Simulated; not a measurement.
C5H5NO2 at 2 levels of theory: results, times and hardware

C5H5NO2 (SMILES C=NC1=COC(=O)C1) has 13 atoms, and is taken here as neutral and with spin multiplicity 1. A run at the r²SCAN-D4/def2-SVP level (137 basis functions) needed 2.0 s, on 4 threads of an Arm Neoverse V1.

Neighbour distances: C–O 1.19 to 1.37 Å, C–N 1.26 to 1.37 Å, C–C 1.34 to 1.52 Å, C–H 1.07 to 1.09 Å. Single points, run with an electronic-structure code. Hardware for each run: 4 threads of an Arm Neoverse V1.

Method     Basis                     Energy (hartree)  Wall time  Notes
r²SCAN-D4  def2-SVP (137 functions)  −398.19101        2.0 s      no search from other starts
HF         STO-3G (45 functions)     −391.28999        0.20 s

No ratio is drawn from the two times, since the runs differ in settings.

The r²SCAN-D4/def2-SVP run was launched with:
    dft run input.yaml --threads 4 --pin off --max-ram 7830MiB --events-out events.jsonl --progress --plain --runs-dir runs

Times are wall-clock times, each measured once on a host shared with other jobs, which makes it rough. The times of the program are those of a development build of December 2026. Unless noted, its times include a search for a lower state from other starts. The results hold for the settings shown, and need not be converged.
